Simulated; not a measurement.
Timings for Al2SiH: PBE, CCSDT(Q) and more

Al2SiH has 4 atoms, and is taken here with a charge of +1 and with spin multiplicity 5, which need not be its ground state. A run at the CCSDT(Q)/cc-pVDZ level (59 basis functions) needed 52 s, on 1 thread of an Arm Neoverse V1. Every run below took under a minute.

Neighbour distances: Al–Si 2.36 to 2.54 Å, Al–H 1.58 Å. Single points, computed with an electronic-structure code. Settings: cc-pVDZ (59 functions). Each one ran with 1 thread of an Arm Neoverse V1.

Method            Energy (hartree)  Correlation energy (hartree)  Wall time  Notes
BLYP              −774.53554        –                             9.5 s      unrestricted
PBE               −774.11380        –                             9.0 s      unrestricted
r²SCAN            −774.45187        –                             23 s       unrestricted; also forces
HF                −772.99922        –                             2.2 s      unrestricted
B3LYP             −774.58010        –                             11 s       unrestricted
HSE06             −774.16555        –                             11 s       unrestricted
ωB97M-V           −774.46122        –                             46 s       unrestricted; also forces
B2PLYP            −774.15829        –                             10 s       15 frozen orbitals; unrestricted
RPA@PBE           −773.27850        −0.31739                      14 s       15 frozen orbitals; unrestricted
SC-NEVPT2(10,11)  −773.13569        –                             32 s       frozen core; restricted open-shell
CCSD(T)           −773.16971        −0.17049                      12 s       15 frozen orbitals; unrestricted
BCCD(T)           −773.17024        −0.17102                      13 s       15 frozen orbitals; unrestricted
CCSDT(Q)          −773.17349        −0.17427                      52 s       15 frozen orbitals; unrestricted

No ratio to PBE is drawn for the higher levels, because of different settings or searches for a lower state. CCSDT(Q) lies 3.78 millihartree below CCSD(T). The T1 diagnostic reaches 0.066, so coupled cluster is less dependable here than usual.

The CCSDT(Q) run was launched with:
    dft run in.yaml --threads 1 --pin off --events-out ev --progress --plain --max-ram 2393MiB

Each time is the wall time of a single run on a host shared with other jobs, which makes it rough. The times of the program are those of a development build of December 2026. Unless noted, its times include a search for a lower state from other starts. The results hold for the settings shown, and need not be converged.
